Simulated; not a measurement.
# Timings for C6H7Ga: BLYP, CCSD(T) and more

C6H7Ga (SMILES [GaH2][c]1ccccc1) has 14 atoms, and is taken here as neutral and with spin multiplicity 1. A run at the CCSD(T)/def2-SVP level (151 basis functions) took 36 s, on 4 threads of an Arm Neoverse V1. Every run below took under a minute.

Neighbour distances: Ga–C 1.95 Å, C–C 1.39 to 1.40 Å, Ga–H 1.57 Å, C–H 1.08 to 1.09 Å. Single points, computed with an electronic-structure code. Hardware for each run: 4 threads of an Arm Neoverse V1.

| Method | Basis | Energy (hartree) | Correlation energy (hartree) | HOMO–LUMO gap (eV) | Dipole (D) | Wall time | Notes |
| --- | --- | --- | --- | --- | --- | --- | --- |
| BLYP-D4 | def2-TZVPP (332 functions) | −2157.76325 | – | 3.85 | – | 4.4 s |  |
| revPBE-D4 | def2-TZVPP (332 functions) | −2157.60615 | – | 3.98 | – | 4.1 s |  |
| B97M-V | def2-TZVPP (332 functions) | −2157.41867 | – | 4.15 | – | 18 s |  |
| r²SCAN-D4 | def2-TZVPP (332 functions) | −2157.62201 | – | 4.31 | 1.18 | 9.5 s | also forces |
| HSE06-D4 | def2-TZVPP (332 functions) | −2157.22726 | – | 4.93 | – | 8.0 s |  |
| PBE0-D4 | def2-TZVPP (332 functions) | −2157.24225 | – | 5.68 | – | 7.5 s |  |
| r²SCAN0-D4 | def2-TZVPP (332 functions) | −2157.57155 | – | 5.92 | – | 11 s |  |
| PBE-QIDH | def2-TZVPP (332 functions) | −2156.85410 | – | – | – | 16 s | 15 frozen orbitals |
| MP2 | def2-TZVPP (332 functions) | −2155.77454 | −1.17531 | – | – | 11 s | 15 frozen orbitals |
| RPA@PBE | def2-TZVPP (332 functions) | −2156.38843 | −1.86905 | – | – | 13 s | 15 frozen orbitals |
| CCSD(T) | def2-SVP (151 functions) | −2155.17310 | −1.07176 | – | – | 36 s | 15 frozen orbitals |

At the same numerical settings on the same kind of machine, PBE-QIDH/def2-TZVPP took about 3.6 times as long as BLYP-D4/def2-TZVPP, MP2/def2-TZVPP about 2.5 times and RPA@PBE/def2-TZVPP about 2.9 times. No ratio to BLYP-D4/def2-TZVPP is drawn for r²SCAN-D4/def2-TZVPP or CCSD(T)/def2-SVP, since the runs differ in settings.

The CCSD(T)/def2-SVP run was launched with `dft run in.yaml --threads 4 --pin off --events-out ev --progress --plain --max-ram 11315MiB`.

Times are wall-clock times, each measured once on a host shared with other jobs, which makes it rough. The times of the program are those of a development build of December 2026. Unless noted, its times include a search for a lower state from other starts. The results hold for the settings shown, and need not be converged.
